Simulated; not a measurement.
# What PBE and r²SCAN cost for CoGa63O95

The system is a supercell of composition CoGa63O95 with a charge of +1 per cell. A run at the r²SCAN level (159 atoms, 1×1×1 k mesh) needed 47 s, on one NVIDIA H100 GPU and 4 threads of an AMD EPYC 7R13 (Zen 3). Every run below took under a minute.

Cell: 159 atoms, edges of 12.456, 12.333 and 11.754 Å, angles of 90°, 103.7° and 90°, 11.03 Å³ per atom. Single points with forces, computed with an electronic-structure code. Settings: a 1×1×1 k mesh; spin-polarised; total moment held. Each run used one NVIDIA H100 GPU and 4 threads of an AMD EPYC 7R13 (Zen 3).
- PBE (plane waves to 420 eV with PAW (an earlier set); started from an earlier run): 12 s; gap 0.35 eV, largest force 0.018 eV/Å, net moment 1.00 μB
- r²SCAN (plane waves to 500 eV with PAW (an earlier set)): 47 s; gap 1.12 eV, net moment 1.00 μB

No ratio is drawn from the two times, since the runs differ in settings.

Each time is the wall time of a single run on a shared host, where other jobs can slow it. Other jobs may have used the GPU too. The times of the program are those of a development build of December 2026. With spin, its times can include a search for a lower state. Gaps lie between the cell's highest filled and lowest empty level on the k mesh. Some runs may not have reached the lowest state. Results belong to these settings; their convergence is not shown here.
